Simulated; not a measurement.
# How long does CCSD(T) take for CH2NSn?

CH2NSn has 5 atoms, and is taken here as neutral and with spin multiplicity 2. A run at the CCSD(T)/def2-SVP level (64 basis functions) needed 9.9 s, on 1 thread of an Arm Neoverse V1. Every run below took under a minute.

Neighbour distances: Sn–N 2.07 Å, C–N 1.18 Å, Sn–H 1.72 Å. Single points, computed with an electronic-structure code. Settings: def2-SVP (64 functions); unrestricted; core potential. Hardware for each run: 1 thread of an Arm Neoverse V1.

| Method | Energy (hartree) | Correlation energy (hartree) | Wall time | Notes |
| --- | --- | --- | --- | --- |
| BLYP | −308.11912 | – | 2.2 s |  |
| PBE | −308.07655 | – | 2.2 s |  |
| r²SCAN | −308.22063 | – | 5.7 s |  |
| HF | −306.69917 | – | 0.99 s |  |
| B3LYP | −308.27213 | – | 2.7 s |  |
| PBE0-D4 | −308.09104 | – | 2.9 s |  |
| ωB97M-V | −308.11744 | – | 12 s |  |
| B2PLYP | −307.83059 | – | 3.3 s | 6 frozen orbitals |
| MP2 | −307.05951 | −0.36034 | 1.1 s | 6 frozen orbitals |
| RPA@PBE | −307.26450 | −0.60639 | 4.5 s | 6 frozen orbitals |
| CCSD(T) | −307.10131 | −0.40215 | 9.9 s | 6 frozen orbitals |

No ratio to PBE is drawn for the higher levels, because of different settings or searches for a lower state. MP2 gives 90 % of the correlation energy of CCSD(T).

The CCSD(T) run was launched with `dft run job.yaml --threads 1 --pin off --max-ram 3480MiB --events-out events.jsonl --progress --plain --runs-dir runs`.

Each time is the wall time of a single run on a shared host, where other jobs can slow it. The times of the program are those of a development build of December 2026. Unless noted, its times include a search for a lower state from other starts. Results belong to these settings; their convergence is not shown here.
